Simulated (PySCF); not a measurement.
# What PBE and B3LYP cost for CH9NSi3

CH9NSi3 (SMILES [H]N=C[SiH]([SiH3])[SiH3]) has 14 atoms, and is taken here as neutral and with spin multiplicity 1. An NMR calculation at the B3LYP/pcSseg-1 level (151 basis functions) finished in 20 s in PySCF, on 1 thread of an Arm Neoverse N1. Every run below took under a minute.

Neighbour distances include: Si–Si 2.35 Å, Si–C 1.91 Å, C–N 1.27 Å, Si–H 1.49 to 1.50 Å. NMR calculations, computed with PySCF 2.14.0 (with in-house routines). Settings: pcSseg-1 (151 functions); density fitting.

| Method | Mean C shielding (ppm) | Mean H shielding (ppm) | HOMO–LUMO gap (eV) | Wall time | Hardware |
| --- | --- | --- | --- | --- | --- |
| KT3 | 9.3 | 26.25 | 3.93 | 28 s | 1 thread, Arm Neoverse N1 |
| PBE | −8.3 | 25.87 | 3.67 | 28 s | 1 thread, Arm Neoverse N1 |
| B3LYP | −12.1 | 26.21 | 5.64 | 20 s | 1 thread, Arm Neoverse N1 |
| PBE0 | −6.0 | 25.98 | 6.07 | 10 s | 1 thread, Intel Xeon 6975P-C (Granite Rapids) |

With matching settings and hardware, B3LYP took about 0.72 times as long as PBE. A ratio under one can come from fewer iterations or a quieter host. No ratio to PBE is drawn for PBE0, since the runs differ in hardware.

Times are wall-clock times, each measured once on a shared host, where other jobs can slow it. Results belong to these settings; their convergence is not shown here.
